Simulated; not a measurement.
# C5H8B2O: results and run times by method

C5H8B2O (SMILES BB1C=CC(OC)=C1) has 16 atoms, and is taken here as neutral and with spin multiplicity 1. A run at the r²SCAN-D4/def2-SVP level (152 basis functions) needed 6.3 s, on 2 threads of an Intel Xeon at 2.5 GHz (Skylake/Cascade Lake). Every run below took under ten seconds.

Neighbour distances include: C–O 1.35 to 1.41 Å, C–C 1.33 to 1.49 Å, B–C 1.56 to 1.61 Å, B–B 1.62 Å. Single points, computed with an electronic-structure code. Each run used 2 threads of an Intel Xeon at 2.5 GHz (Skylake/Cascade Lake).
- r²SCAN-D4 (def2-SVP, 152 functions; no search from other starts): 6.3 s; energy −319.74128 hartree, HOMO–LUMO gap 2.25 eV
- HF (STO-3G, 48 functions): 0.88 s; energy −314.18465 hartree

No cost ratio is given, since the runs differ in settings.

The r²SCAN-D4/def2-SVP run was launched with `dft run input.yaml --threads 2 --pin off --max-ram 5220MiB --events-out events.jsonl --progress --plain --runs-dir runs`.

Times are wall-clock times, each measured once on a shared host, where other jobs can slow it. The times of the program are those of a development build of December 2026. Unless noted, its times include a search for a lower state from other starts. Results belong to these settings; their convergence is not shown here.
